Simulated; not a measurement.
# Timings for Be8O8: PBE and PBE0

Be8O8 has 16 atoms, and is taken here as neutral and with spin multiplicity 3, which need not be its ground state. A run at the PBE0-D4/def2-TZVP level (400 basis functions) took 17 s, on one NVIDIA H100 GPU and 2 threads of an AMD EPYC 7R13 (Zen 3). Every run below took under a minute.

Neighbour distances: Be–O 1.39 to 1.81 Å, Be–Be 2.21 to 2.38 Å. Single points, run with an electronic-structure code. Settings: def2-TZVP (400 functions); unrestricted; no search from other starts. Each one ran with one NVIDIA H100 GPU and 2 threads of an AMD EPYC 7R13 (Zen 3).
- PBE-D4 (started from an earlier run): 20 s; energy −720.04781 hartree
- PBE0-D4: 17 s; energy −720.03888 hartree

No cost ratio is given, since the runs differ in settings.

The PBE0-D4 run was launched with `dft run in.yaml --threads 2 --pin off --events-out ev --progress --plain --max-ram 32768MiB --backend cuda --devices 0, --max-vram 18GiB`.

Each time is the wall time of a single run on a shared host, where other jobs can slow it. Other jobs may have used the GPU too. The program was a development build of December 2026, and later builds may differ in speed. The results hold for the settings shown, and need not be converged.
